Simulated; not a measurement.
# The cost of calculations on Zr31BO63

The system is a supercell of composition Zr31BO63 with a charge of +1 per cell. A run at the HSE06 level (95 atoms, 1×1×1 k mesh) finished in 2.3 min, on 8 threads of an Intel Xeon Platinum 8488C (Sapphire Rapids), building on an earlier run. Every run below took under five minutes.

Cell: 95 atoms, edges of 10.241, 10.241 and 10.568 Å, angles of 90°, 11.67 Å³ per atom. Single points with forces, computed with an electronic-structure code. Settings: no spin polarisation. Each one ran with 8 threads of an Intel Xeon Platinum 8488C (Sapphire Rapids).
- PBE (plane waves to 420 eV with PAW (an earlier set); 2×2×2 shifted mesh; started from an earlier run; also populations and analysis of states): 61 s; gap 3.95 eV, largest force 0.047 eV/Å
- r²SCAN (plane waves to 500 eV with PAW (an earlier set); 1×1×1 mesh): 15 s; gap 4.38 eV, largest force 0.196 eV/Å
- HSE06 (plane waves to 420 eV with PAW (an earlier set); 1×1×1 mesh; started from an earlier run; also populations and analysis of states): 2.3 min; gap 5.51 eV, largest force 0.332 eV/Å

No ratio to PBE is drawn for r²SCAN or HSE06, since the runs differ in settings.

The HSE06 run was launched with `dft run input.yaml --threads 8 --pin off --max-ram 19783MiB --backend cpu --events-out ev --progress --plain --runs-dir out`.

Each time is the wall time of a single run on a host shared with other jobs, which makes it rough. The program was a development build of December 2026, and later builds may differ in speed. Gaps lie between the cell's highest filled and lowest empty level on the k mesh. The results hold for the settings shown, and need not be converged.
